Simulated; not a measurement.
# CHSi3: results and run times by method

CHSi3 (SMILES [Si]=[SiH]C#[Si]) has 5 atoms, and is taken here as neutral and with spin multiplicity 2. A run at the r²SCAN-D4/def2-SVP level (73 basis functions) took 6.3 s, on 1 thread of an Arm Neoverse V1.

Neighbour distances: Si–Si 2.23 Å, Si–C 1.74 to 1.76 Å, Si–H 1.60 Å. Single points, computed with an electronic-structure code. Settings: unrestricted. Each one ran with 1 thread of an Arm Neoverse V1.

| Method | Basis | Energy (hartree) | Wall time | Notes |
| --- | --- | --- | --- | --- |
| r²SCAN-D4 | def2-SVP (73 functions) | −906.57878 | 6.3 s | no search from other starts |
| HF | STO-3G (33 functions) | −894.51776 | 1.9 s |  |

No cost ratio is given, since the runs differ in settings. ⟨S²⟩ of the unrestricted determinant reaches 1.98, against 0.75 for a pure spin state.

The r²SCAN-D4/def2-SVP run was launched with `dft run input.yaml --threads 1 --pin off --max-ram 2610MiB --events-out events.jsonl --progress --plain --runs-dir runs`.

Each time is the wall time of a single run on a host shared with other jobs, which makes it rough. The program was a development build of December 2026, and later builds may differ in speed. Unless noted, its times include a search for a lower state from other starts. The results hold for the settings shown, and need not be converged.
